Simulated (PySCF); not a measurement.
# Timings for C7H10P2: CAM-B3LYP and PBE0

C7H10P2 (SMILES Cc1cccc(PP)c1) has 19 atoms, and is taken here as neutral and with spin multiplicity 1. An NMR calculation at the PBE0/pcSseg-1 level (217 basis functions) needed 36 s in PySCF, on 1 thread of an Arm Neoverse V1.

Neighbour distances include: P–P 2.25 Å, C–P 1.84 Å, C–C 1.39 to 1.50 Å, P–H 1.43 Å. TDDFT calculation with polarisability, computed with PySCF 2.14.0 (with in-house routines). Settings: def2-SVPD (268 functions); density fitting; continuum solvent, acetonitrile. CAM-B3LYP (6 singlets) took 71 s on 1 thread of an Arm Neoverse V1. Result: lowest singlet excitation 5.01 eV, HOMO–LUMO gap 7.94 eV.

The geometry is the same as above. NMR calculation, computed with PySCF 2.14.0 (with in-house routines). Settings: pcSseg-1 (217 functions); density fitting; continuum solvent, water. PBE0 took 36 s on 1 thread of an Arm Neoverse V1. Result: mean C shielding 61.7 ppm, mean H shielding 26.41 ppm, HOMO–LUMO gap 5.75 eV.

Times are wall-clock times, each measured once on a shared host, where other jobs can slow it. The results hold for the settings shown, and need not be converged.
